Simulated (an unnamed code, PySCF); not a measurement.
# Timings for C6H6N2Si: r²SCAN, CCSD(T) and more

C6H6N2Si (SMILES N#CC1=CC(C#N)C[SiH2]1) has 15 atoms, and is taken here as neutral and with spin multiplicity 1. A run at the CCSD(T)/def2-SVP level (160 basis functions) took 15 s in the unnamed code, on 4 threads of an AMD EPYC 9R45 (Zen 5).

Neighbour distances include: Si–C 1.90 to 1.91 Å, C–N 1.17 to 1.18 Å, C–C 1.36 to 1.56 Å, Si–H 1.50 Å. Single points, computed with the unnamed code. Hardware for each run: 4 threads of an AMD EPYC 9R45 (Zen 5).
- MP2 (def2-TZVPP, 374 functions; 13 frozen orbitals): 5.1 s; energy −630.06587 hartree, correlation energy −1.43466 hartree
- CCSD(T) (def2-SVP, 160 functions; 13 frozen orbitals): 15 s; energy −629.43484 hartree, correlation energy −1.28875 hartree

No ratio is drawn from the two times, since the runs differ in settings.

Another geometry was used too. Neighbour distances include: Si–C 1.90 to 1.91 Å, C–N 1.14 to 1.15 Å, C–C 1.34 to 1.54 Å, Si–H 1.46 Å. NMR calculation, run with PySCF 2.14.0 (with in-house routines). Settings: pcSseg-1 (190 functions); density fitting; continuum solvent, acetonitrile; B3LYP. Result: mean C shielding 81.7 ppm, mean H shielding 27.59 ppm, HOMO–LUMO gap 6.03 eV.

Neighbour distances include: Si–C 1.90 to 1.91 Å, C–N 1.14 to 1.15 Å, C–C 1.34 to 1.54 Å, Si–H 1.46 Å. Single point, computed with the unnamed code. Settings: def2-SVP (160 functions); no search from other starts. r²SCAN-D4 took 0.84 s on 4 threads of an AMD EPYC 9R45 (Zen 5). Result: energy −630.62018 hartree.

The CCSD(T)/def2-SVP run was launched with `dft run input.yaml --threads 4 --pin off --max-ram 7830MiB --events-out events.jsonl --progress --plain --runs-dir runs`.

Times are wall-clock times, each measured once on a host shared with other jobs, which makes it rough. The unnamed code was a development build of December 2026, and later builds may differ in speed. Unless noted, its times include a search for a lower state from other starts. Results belong to these settings; their convergence is not shown here.
